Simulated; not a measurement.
# How long does G₀W₀@PBE take for Pb2SeS?

The system is a crystal of composition Pb2SeS. A run at the G₀W₀@PBE level (4 atoms, 4×4×4 k mesh) finished in 6.1 min, on 2 threads of an Arm Neoverse V2. Every run below took under ten minutes.

Cell: 4 atoms, space group R-3m, edges of 7.395 Å, angles of 33.6°, 27.53 Å³ per atom. Single points, computed with an electronic-structure code. Settings: no spin polarisation.
- PBE (plane waves to 420 eV with PAW; 8×8×8 mesh; also forces, stress and bands on a path): 8.9 s on 2 threads of an Arm Neoverse V2; gap 0.34 eV, pressure 1.9 GPa, largest force 0.018 eV/Å
- r²SCAN (plane waves to 500 eV with PAW; 8×8×8 mesh; also forces, stress and bands on a path): 19 s on 2 threads of an Arm Neoverse V2; gap 0.61 eV, pressure 1.0 GPa, largest force 0.002 eV/Å
- HSE06 (plane waves to 420 eV with PAW; 4×4×4 mesh; also forces and stress): 93 s on 4 threads of an Intel Xeon at 2.5 GHz (Skylake/Cascade Lake); gap 0.75 eV, pressure 0.8 GPa, largest force 0.017 eV/Å
- HSE06 (plane waves to 420 eV with PAW; 6×6×6 mesh; also forces, stress, bands on a path and fields on a grid): 4.9 min on 4 threads of an Arm Neoverse V1; gap 0.75 eV, pressure 0.8 GPa, largest force 0.000 eV/Å
- G₀W₀@PBE (plane waves to 420 eV with PAW; 4×4×4 mesh; 328 empty bands; screening to 120 eV; contour deformation): 6.1 min on 2 threads of an Arm Neoverse V2; gap 0.50 eV

No ratio to PBE is drawn for the higher levels, since the runs differ in hardware or settings. The 0.50 eV of G₀W₀@PBE is a quasiparticle gap; its starting point has 0.34 eV.

Starting cell: 4 atoms, space group R-3m, edges of 7.487 Å, angles of 33.6°, 28.54 Å³ per atom. Relaxation of cell and atoms, run with an electronic-structure code. Settings: plane waves to 500 eV with PAW; a 6×6×6 k mesh; no spin polarisation. r²SCAN took 73 s on 2 threads of an Arm Neoverse N1. Result: relaxed volume 28.03 Å³/atom, gap 0.67 eV.

The G₀W₀@PBE run was launched with `dft run input.yaml --threads 2 --pin off --max-ram 2211MiB --backend cpu --events-out ev --progress --plain --runs-dir out`.

Each time is the wall time of a single run on a host shared with other jobs, which makes it rough. The times of the program are those of a development build of December 2026. Gaps are read on the k mesh, which can miss the band edges. The results hold for the settings shown, and need not be converged.
